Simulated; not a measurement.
# IrO3: results and run times by method

The system is a crystal of composition IrO3. A run at the r²SCAN level (8 atoms, 10×8×8 k mesh) needed 80 s, on 2 threads of an Arm Neoverse V1.

Cell: 8 atoms, space group Amm2, edges of 3.724, 5.154 and 5.154 Å, angles of 89.7°, 90° and 90°, 12.37 Å³ per atom. Single points with forces and stress, computed with an electronic-structure code. Settings: a 10×8×8 k mesh; no spin polarisation. Hardware for each run: 2 threads of an Arm Neoverse V1.

| Method | Basis | Gap (eV) | Pressure (GPa) | Largest force (eV/Å) | Wall time | Notes |
| --- | --- | --- | --- | --- | --- | --- |
| PBE | PAW, 420 eV | none | 2.5 | 0.188 | 23 s |  |
| r²SCAN | PAW, 500 eV | none | −3.7 | 0.373 | 80 s | also fields on a grid |

No ratio is drawn from the two times, since the runs differ in settings.

The r²SCAN run was launched with `dft run input.yaml --threads 2 --pin off --max-ram 5120MiB --backend cpu --events-out ev --progress --plain --runs-dir out`.

Each time is the wall time of a single run on a shared host, where other jobs can slow it. The program was a development build of December 2026, and later builds may differ in speed. The results hold for the settings shown, and need not be converged.
